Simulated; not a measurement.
Cd7S7 at 2 levels of theory: results, times and hardware

Cd7S7 has 14 atoms, and is taken here with a charge of +1 and with spin multiplicity 2. A run at the PBE0-D4/def2-TZVP level (539 basis functions) took 11 s, on one NVIDIA H100 GPU and 2 threads of an AMD EPYC 7R13 (Zen 3), building on an earlier run. Every run below took under a minute.

Neighbour distances: Cd–Cd 3.22 to 3.53 Å, Cd–S 2.32 to 2.82 Å. Single points, computed with an electronic-structure code. Settings: def2-TZVP (539 functions); unrestricted; no search from other starts; density fitting; core potential; started from an earlier run. Hardware for each run: one NVIDIA H100 GPU and 2 threads of an AMD EPYC 7R13 (Zen 3).

Method   Energy (hartree)  Wall time
PBE-D4   −3960.88954       14 s
PBE0-D4  −3961.01344       11 s

No cost ratio is given, because of a start from an earlier run.

The PBE0-D4 run was launched with:
    dft run in.yaml --threads 2 --pin off --events-out ev --progress --plain --max-ram 32768MiB --backend cuda --devices 0, --max-vram 18GiB

Times are wall-clock times, each measured once on a shared host, where other jobs can slow it. Other jobs may have used the GPU too. The program was a development build of December 2026, and later builds may differ in speed. Results belong to these settings; their convergence is not shown here.
